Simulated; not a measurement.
# Timings for CH2NaS: HF and r²SCAN

CH2NaS has 5 atoms, and is taken here as neutral and with spin multiplicity 2. A run at the r²SCAN-D4/def2-SVP level (57 basis functions) took 6.6 s, on 1 thread of an AMD EPYC (Zen 3). Every run below took under ten seconds.

Neighbour distances: C–S 1.57 Å, Na–C 2.37 Å. No bond of normal length joins CNaS, H and H, which come within 0.79 Å. Single points, computed with an electronic-structure code. Settings: unrestricted. Hardware for each run: 1 thread of an AMD EPYC (Zen 3).

| Method | Basis | Energy (hartree) | Wall time | Notes |
| --- | --- | --- | --- | --- |
| r²SCAN-D4 | def2-SVP (57 functions) | −599.38679 | 6.6 s | no search from other starts |
| HF | STO-3G (25 functions) | −591.40227 | 1.7 s |  |

No cost ratio is given, since the runs differ in settings. ⟨S²⟩ of the unrestricted determinant reaches 0.91, against 0.75 for a pure spin state.

The r²SCAN-D4/def2-SVP run was launched with `dft run input.yaml --threads 1 --pin off --max-ram 2610MiB --events-out events.jsonl --progress --plain --runs-dir runs`.

Each time is the wall time of a single run on a host shared with other jobs, which makes it rough. The program was a development build of December 2026, and later builds may differ in speed. Unless noted, its times include a search for a lower state from other starts. Results belong to these settings; their convergence is not shown here.
